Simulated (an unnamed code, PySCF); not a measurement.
# C3H8BNO3: results and run times by method

C3H8BNO3 (SMILES COB(NC=O)OC) has 16 atoms, and is taken here as neutral and with spin multiplicity 1.

Neighbour distances include: C–O 1.20 to 1.41 Å, C–N 1.35 Å, B–O 1.33 to 1.36 Å, B–N 1.47 Å. Single points, run with the unnamed code. Each run used 4 threads of an Arm Neoverse V1.

| Method | Basis | Energy (hartree) | Wall time | Notes |
| --- | --- | --- | --- | --- |
| r²SCAN-D4 | def2-SVP (152 functions) | −423.99036 | 1.9 s | no search from other starts |
| HF | STO-3G (48 functions) | −416.64121 | 0.20 s |  |

No cost ratio is given, since the runs differ in settings.

Another geometry was used too. Neighbour distances include: C–O 1.21 to 1.41 Å, B–O 1.34 to 1.37 Å, C–N 1.36 Å, B–N 1.47 Å. NMR calculation, run with PySCF 2.14.0 (with in-house routines). Settings: pcSseg-1 (176 functions); density fitting; CAM-B3LYP. Result: mean C shielding 90.3 ppm, mean H shielding 26.70 ppm, HOMO–LUMO gap 10.28 eV.

The r²SCAN-D4/def2-SVP run was launched with `dft run input.yaml --threads 4 --pin off --max-ram 7830MiB --events-out events.jsonl --progress --plain --runs-dir runs`.

Each time is the wall time of a single run on a host shared with other jobs, which makes it rough. The unnamed code was a development build of December 2026, and later builds may differ in speed. Unless noted, its times include a search for a lower state from other starts. The results hold for the settings shown, and need not be converged.
